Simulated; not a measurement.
# B32P32O: results and run times by method

The system is a supercell of composition B32P32O with a charge of +1 per cell. A run at the HSE06 level (65 atoms, 1×1×1 shifted k mesh) took 77 s, on one NVIDIA H100 GPU and 2 threads of an AMD EPYC 7R13 (Zen 3). Every run below took under five minutes.

Cell: 65 atoms, edges of 9.040 Å, angles of 90°, 11.37 Å³ per atom. Single point with forces, populations and analysis of states, computed with an electronic-structure code. Settings: plane waves to 420 eV with PAW; a 1×1×1 shifted k mesh; spin-polarised; symmetry off. HSE06 took 77 s on one NVIDIA H100 GPU and 2 threads of an AMD EPYC 7R13 (Zen 3). Result: gap 0.37 eV, largest force 0.705 eV/Å, net moment 1.00 μB.

At one k point in this cell, the results of HSE06 may be off. The forces show that the atoms are well away from equilibrium.

Starting cell: 65 atoms, edges of 9.040 Å, angles of 90°, 11.37 Å³ per atom. Its atoms' positions may differ from those above. Relaxation of the atoms, computed with an electronic-structure code. Further output: populations and fields on a grid. Settings: plane waves to 420 eV with PAW; a 1×1×1 shifted k mesh; spin-polarised; symmetry off. PBEsol took 82 s on one NVIDIA H100 GPU and 2 threads of an AMD EPYC 7R13 (Zen 3). Result: gap 0.05 eV, net moment 0.83 μB.

The HSE06 run was launched with `dft run in.yaml --threads 2 --pin off --max-ram 19000MiB --runs-dir r --events-out ev --progress --plain --backend cuda --devices 0, --max-vram 18GiB`.

Each time is the wall time of a single run on a host shared with other jobs, which makes it rough. Other jobs may have used the GPU too. The program was a development build of December 2026, and later builds may differ in speed. With spin, its times can include a search for a lower state. Gaps lie between the cell's highest filled and lowest empty level on the k mesh. The results hold for the settings shown, and need not be converged.
